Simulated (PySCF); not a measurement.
# C4H10BF3O: results and run times by method

C4H10BF3O (SMILES CC[O+](CC)[B-](F)(F)F) has 19 atoms, and is taken here as neutral and with spin multiplicity 1. An NMR calculation at the PBE0/pcSseg-2 level (464 basis functions) finished in 2.0 min in PySCF, on 1 thread of an Intel Xeon at 2.3 GHz. Every run below took under five minutes.

Neighbour distances include: C–O 1.45 Å, B–F 1.36 Å, B–O 1.66 Å, C–C 1.50 to 1.51 Å. NMR calculations, run with PySCF 2.14.0 (with in-house routines). Settings: pcSseg-2 (464 functions); density fitting. Each one ran with 1 thread of an Intel Xeon at 2.3 GHz.
- KT3: 2.5 min; mean C shielding 137.2 ppm, mean H shielding 29.19 ppm, HOMO–LUMO gap 7.23 eV
- PBE0: 2.0 min; mean C shielding 140.3 ppm, mean H shielding 29.12 ppm, HOMO–LUMO gap 9.57 eV

On like hardware and at like settings, PBE0 took about 0.80 times as long as KT3. A ratio under one can come from fewer iterations or a quieter host.

Times are wall-clock times, each measured once on a host shared with other jobs, which makes it rough. The results hold for the settings shown, and need not be converged.
